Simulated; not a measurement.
# What PBE and CCSDT(Q) cost for PHO

PHO has 3 atoms, and is taken here as neutral and with spin multiplicity 1. A run at the CCSDT(Q)/cc-pVTZ level (78 basis functions) took 9.5 s, on one NVIDIA H100 GPU and 2 threads of an AMD EPYC 7R13 (Zen 3). Every run below took under a minute.

Neighbour distances: P–O 1.63 Å, O–H 0.96 Å. Single points, run with an electronic-structure code.

| Method | Basis | Energy (hartree) | Correlation energy (hartree) | Dipole (D) | Wall time | Hardware | Notes |
| --- | --- | --- | --- | --- | --- | --- | --- |
| PBE | cc-pVTZ (78 functions) | −416.92665 | – | – | 7.0 s | 1 thread, AMD EPYC 7R13 (Zen 3) | unrestricted |
| r²SCAN | cc-pVTZ (78 functions) | −417.10057 | – | 1.67 | 16 s | 1 thread, AMD EPYC 7R13 (Zen 3) | unrestricted; also forces |
| HF | cc-pVTZ (78 functions) | −416.19868 | – | – | 2.4 s | 1 thread, AMD EPYC 7R13 (Zen 3) | unrestricted |
| B3LYP | cc-pVTZ (78 functions) | −417.18375 | – | – | 6.0 s | 1 thread, AMD EPYC 7R13 (Zen 3) | unrestricted |
| HSE06 | cc-pVTZ (78 functions) | −416.94330 | – | – | 7.5 s | 1 thread, AMD EPYC 7R13 (Zen 3) | unrestricted |
| ωB97M-V | cc-pVTZ (78 functions) | −417.11627 | – | 1.60 | 16 s | 1 thread, AMD EPYC 7R13 (Zen 3) | unrestricted; also forces |
| B2PLYP | cc-pVTZ (78 functions) | −416.99304 | – | – | 6.0 s | 1 thread, AMD EPYC 7R13 (Zen 3) | 6 frozen orbitals; unrestricted |
| RPA@PBE | cc-pVTZ (78 functions) | −416.74781 | −0.57752 | – | 11 s | 1 thread, AMD EPYC 7R13 (Zen 3) | 6 frozen orbitals; unrestricted |
| CCSD(T) | cc-pVTZ (78 functions) | −416.56105 | −0.40540 | – | 7.0 s | 1 thread, AMD EPYC 7R13 (Zen 3) | 6 frozen orbitals; also forces |
| CCSD(T) | def2-QZVPP (157 functions) | −416.60273 | −0.43273 | – | 20 s | 1 thread, Arm Neoverse V1 | 6 frozen orbitals |
| CCSDT(Q) | cc-pVTZ (78 functions) | −416.56421 | −0.40855 | – | 9.5 s | 1 × NVIDIA H100 + 2 threads, AMD EPYC 7R13 (Zen 3) | 6 frozen orbitals |
| CCSDTQ | cc-pVDZ (37 functions) | −416.42921 | −0.32126 | – | 12 s | 1 × NVIDIA H100 + 2 threads, AMD EPYC 7R13 (Zen 3) | 6 frozen orbitals |

No ratio to PBE/cc-pVTZ is drawn for the higher levels, because of different hardware or settings or searches for a lower state. ⟨S²⟩ of the unrestricted determinant reaches 1.03, against 0.00 for a pure spin state. CCSDT(Q)/cc-pVTZ lies 3.16 millihartree below CCSD(T)/cc-pVTZ.

The CCSDT(Q)/cc-pVTZ run was launched with `dft run in.yaml --threads 2 --pin off --events-out ev --progress --plain --max-ram 24576MiB --backend cuda --devices 0, --max-vram 18GiB`.

Each time is the wall time of a single run on a shared host, where other jobs can slow it. Other jobs may have used the GPU too. The times of the program are those of a development build of December 2026. Unless noted, its times include a search for a lower state from other starts. Results belong to these settings; their convergence is not shown here.
